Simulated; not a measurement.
# LiMgNH2 at 6 levels of theory: results, times and hardware

LiMgNH2 has 5 atoms, and is taken here as neutral and with spin multiplicity 1. A run at the CCSD(T)/def2-TZVPP level (110 basis functions) finished in 7.0 s, on 2 threads of an Arm Neoverse V1. Every run below took under ten seconds.

Neighbour distances: Mg–N 2.10 Å, Li–Mg 2.75 Å, Li–N 1.87 Å, N–H 1.02 Å. Single points, computed with an electronic-structure code. Settings: def2-TZVPP (110 functions). Each run used 2 threads of an Arm Neoverse V1.

| Method | Energy (hartree) | Correlation energy (hartree) | HOMO–LUMO gap (eV) | Wall time | Notes |
| --- | --- | --- | --- | --- | --- |
| PBE-D4 | −263.38660 | – | – | 1.1 s |  |
| r²SCAN-D4 | −263.53116 | – | – | 2.1 s |  |
| B3LYP-D4 | −263.63596 | – | – | 1.2 s |  |
| PBE0-D4 | −263.40918 | – | 2.55 | 1.1 s |  |
| ωB97M-V | −263.55434 | – | – | 4.2 s |  |
| CCSD(T) | −263.21720 | −0.50442 | – | 7.0 s | 2 frozen orbitals |

With matching settings and hardware, r²SCAN-D4 took about 1.9 times as long as PBE-D4, ωB97M-V about 3.8 times and CCSD(T) about 6.4 times.

The CCSD(T) run was launched with `dft run in.yaml --threads 2 --pin off --events-out ev --progress --plain --max-ram 4352MiB`.

Times are wall-clock times, each measured once on a host shared with other jobs, which makes it rough. The times of the program are those of a development build of December 2026. Unless noted, its times include a search for a lower state from other starts. Results belong to these settings; their convergence is not shown here.
